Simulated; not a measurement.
# How long does PBE0 take for C2H6CdO?

C2H6CdO has 10 atoms, and is taken here with a charge of +1 and with spin multiplicity 2. A run at the PBE0-D4/def2-TZVP level (169 basis functions) needed 13 s, on 4 threads of an Intel Xeon at 2.5 GHz, building on an earlier run. Every run below took under a minute.

Neighbour distances: Cd–O 1.98 Å, Cd–C 2.09 Å, C–O 1.38 Å, C–H 1.10 to 1.11 Å. Single points, computed with an electronic-structure code. Settings: def2-TZVP (169 functions); unrestricted; no search from other starts; core potential; started from an earlier run. Each one ran with 4 threads of an Intel Xeon at 2.5 GHz.
- PBE-D4: 7.0 s; energy −322.34679 hartree
- r²SCAN-D4: 15 s; energy −322.50118 hartree
- PBE0-D4: 13 s; energy −322.34290 hartree

No ratio to PBE-D4 is drawn for r²SCAN-D4 or PBE0-D4, because of a start from an earlier run.

The PBE0-D4 run was launched with `dft run in.yaml --threads 4 --pin off --events-out ev --progress --plain --max-ram 3916MiB`.

Times are wall-clock times, each measured once on a host shared with other jobs, which makes it rough. The program was a development build of December 2026, and later builds may differ in speed. Results belong to these settings; their convergence is not shown here.
